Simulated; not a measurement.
What PBE and MP2 cost for C2H6LiO

C2H6LiO has 10 atoms, and is taken here with a charge of +1 and with spin multiplicity 3, which need not be its ground state. A run at the MP2/def2-QZVPP level (383 basis functions) needed 53 s, on 4 threads of an Arm Neoverse N1. Every run below took under five minutes.

Neighbour distances: C–O 1.39 Å, C–H 1.09 to 1.12 Å. No bond of normal length joins C2H6O and Li, which come within 3.47 Å. Single points, run with an electronic-structure code. Settings: unrestricted. Each one ran with 4 threads of an Arm Neoverse N1.

Method     Basis                       Energy (hartree)  Correlation energy (hartree)  Wall time  Notes
LDA        def2-TZVPP                  −160.78243        –                             2.1 s
PBE-D4     def2-TZVPP                  −162.02042        –                             3.8 s
r²SCAN-D4  def2-TZVPP                  −162.13872        –                             7.6 s
B3LYP-D4   def2-TZVPP                  −162.24968        –                             4.6 s
PBE0-D4    def2-SVP (81 functions)     −161.84727        –                             2.0 s
ωB97M-V    def2-TZVPP                  −162.12771        –                             22 s
B2PLYP     def2-TZVPP                  −162.08666        –                             11 s       3 frozen orbitals
MP2        def2-QZVPP (383 functions)  −161.87123        −0.61240                      53 s       3 frozen orbitals
CCSD(T)    def2-TZVPP                  −161.89557        −0.64495                      4.0 min    3 frozen orbitals

No ratio to PBE-D4/def2-TZVPP is drawn for the higher levels, because of different settings or searches for a lower state.

The MP2/def2-QZVPP run was launched with:
    dft run input.yaml --threads 4 --pin off --max-ram 10240MiB --backend cpu --events-out ev --progress --plain --runs-dir out

Times are wall-clock times, each measured once on a shared host, where other jobs can slow it. The program was a development build of December 2026, and later builds may differ in speed. Unless noted, its times include a search for a lower state from other starts. The results hold for the settings shown, and need not be converged.
